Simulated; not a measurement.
# What PBE and CCSD(T) cost for CH6AlSi

CH6AlSi has 9 atoms, and is taken here with a charge of +1 and with spin multiplicity 1. A run at the CCSD(T)/def2-TZVPP level (199 basis functions) finished in 38 s, on 2 threads of an Arm Neoverse V1. Every run below took under five minutes.

Neighbour distances include: Si–C 1.92 Å, Al–C 1.88 Å, Si–H 1.48 Å, Al–H 1.56 Å. Single points, run with an electronic-structure code. Settings: def2-TZVPP (199 functions). Each one ran with 2 threads of an Arm Neoverse V1.

| Method | Energy (hartree) | Correlation energy (hartree) | HOMO–LUMO gap (eV) | Wall time | Notes |
| --- | --- | --- | --- | --- | --- |
| PBE-D4 | −573.02343 | – | – | 2.3 s |  |
| r²SCAN-D4 | −573.28964 | – | – | 5.5 s |  |
| B3LYP-D4 | −573.43321 | – | – | 3.0 s |  |
| PBE0-D4 | −573.08557 | – | 6.58 | 3.3 s |  |
| ωB97M-V | −573.30091 | – | – | 11 s |  |
| CCSD(T) | −572.39644 | −0.41776 | – | 38 s | 11 frozen orbitals |

At the same numerical settings on the same kind of machine, r²SCAN-D4 took about 2.4 times as long as PBE-D4, ωB97M-V about 4.8 times and CCSD(T) about 16 times.

Neighbour distances at the start include: Si–C 1.95 Å, Al–C 1.90 Å, Si–H 1.50 Å, Al–H 1.58 Å. Geometry optimisation, computed with an electronic-structure code. Settings: def2-TZVP. MP2 took 2.4 min on 1 thread of an AMD EPYC (Zen 3). Result: energy −572.31894 hartree, correlation energy −0.34148 hartree.

The CCSD(T)/def2-TZVPP run was launched with `dft run in.yaml --threads 2 --pin off --events-out ev --progress --plain --max-ram 4352MiB`.

Each time is the wall time of a single run on a shared host, where other jobs can slow it. The times of the program are those of a development build of December 2026. Unless noted, its times include a search for a lower state from other starts. Results belong to these settings; their convergence is not shown here.
